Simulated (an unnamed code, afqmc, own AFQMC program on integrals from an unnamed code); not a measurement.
# The cost of calculations on ZrB

ZrB has 2 atoms, and is taken here with a charge of +1 and with spin multiplicity 5, which need not be its ground state. A run at the full CI/def2-SVP level (45 basis functions) needed 8.1 min in the unnamed code, on one NVIDIA H100 GPU and 2 threads of an AMD EPYC 7R13 (Zen 3).

Neighbour distances: Zr–B 2.15 Å. Single points, computed with the unnamed code. Settings: core potential.

| Method | Basis | Energy (hartree) | Correlation energy (hartree) | Wall time | Hardware | Notes |
| --- | --- | --- | --- | --- | --- | --- |
| PBE | def2-TZVPP (87 functions) | −71.39381 | – | 19 s | 1 thread, AMD EPYC 7R13 (Zen 3) | unrestricted |
| revPBE | def2-TZVPP (87 functions) | −71.46771 | – | 20 s | 1 thread, AMD EPYC 7R13 (Zen 3) | unrestricted |
| r²SCAN | def2-TZVPP (87 functions) | −71.43338 | – | 28 s | 1 thread, AMD EPYC 7R13 (Zen 3) | unrestricted |
| HF | def2-TZVPP (87 functions) | −70.82377 | – | 5.0 s | 1 thread, AMD EPYC 7R13 (Zen 3) | unrestricted |
| B3LYP | def2-TZVPP (87 functions) | −71.43716 | – | 6.5 s | 1 thread, AMD EPYC 7R13 (Zen 3) | unrestricted |
| PBE0 | def2-TZVPP (87 functions) | −71.37762 | – | 6.0 s | 1 thread, AMD EPYC 7R13 (Zen 3) | unrestricted |
| ωB97M-V | def2-TZVPP (87 functions) | −71.32424 | – | 23 s | 1 thread, AMD EPYC 7R13 (Zen 3) | unrestricted |
| B2PLYP | def2-TZVPP (87 functions) | −71.23716 | – | 12 s | 1 thread, AMD EPYC 7R13 (Zen 3) | 5 frozen orbitals; unrestricted |
| RPA@PBE | def2-TZVPP (87 functions) | −71.05215 | −0.25001 | 22 s | 1 thread, AMD EPYC 7R13 (Zen 3) | 5 frozen orbitals; unrestricted |
| CCSD(T) | def2-TZVPP (87 functions) | −70.95470 | −0.13093 | 44 s | 1 thread, AMD EPYC 7R13 (Zen 3) | 5 frozen orbitals; unrestricted |
| CCSDT(Q) | def2-TZVPP (87 functions) | −70.95716 | −0.13339 | 12 s | 1 × NVIDIA H100 + 2 threads, AMD EPYC 7R13 (Zen 3) | 5 frozen orbitals; unrestricted |
| CCSDTQ | def2-SVP (45 functions) | −70.89336 | −0.11955 | 24 s | 1 × NVIDIA H100 + 2 threads, AMD EPYC 7R13 (Zen 3) | 5 frozen orbitals; restricted open-shell |
| full CI | def2-SVP (45 functions) | −70.89328 | – | 8.1 min | 1 × NVIDIA H100 + 2 threads, AMD EPYC 7R13 (Zen 3) | 5 frozen orbitals; restricted open-shell |

No ratio to PBE/def2-TZVPP is drawn for the higher levels, because of different hardware or settings or searches for a lower state. CCSDT(Q)/def2-TZVPP lies 2.46 millihartree below CCSD(T)/def2-TZVPP. The T1 diagnostic reaches 0.083, so coupled cluster is less dependable here than usual.

The geometry is the same as above. Single point, computed with afqmc (an in-house AFQMC program). Settings: def2-TZVP (71 functions); unrestricted; 6 correlated electrons; integrals made beforehand. AFQMC/CISD (phaseless, with the CISD trial state; statistical error 0.13 millihartree) result: energy −70.94909 hartree.

The full CI/def2-SVP run was launched with `dft run in.yaml --threads 2 --pin off --events-out ev --progress --plain --max-ram 24576MiB --backend cuda --devices 0, --max-vram 18GiB`.

Each time is the wall time of a single run on a shared host, where other jobs can slow it. Other jobs may have used the GPU too. The times of the unnamed code are those of a development build of December 2026. Unless noted, its times include a search for a lower state from other starts. The results hold for the settings shown, and need not be converged.
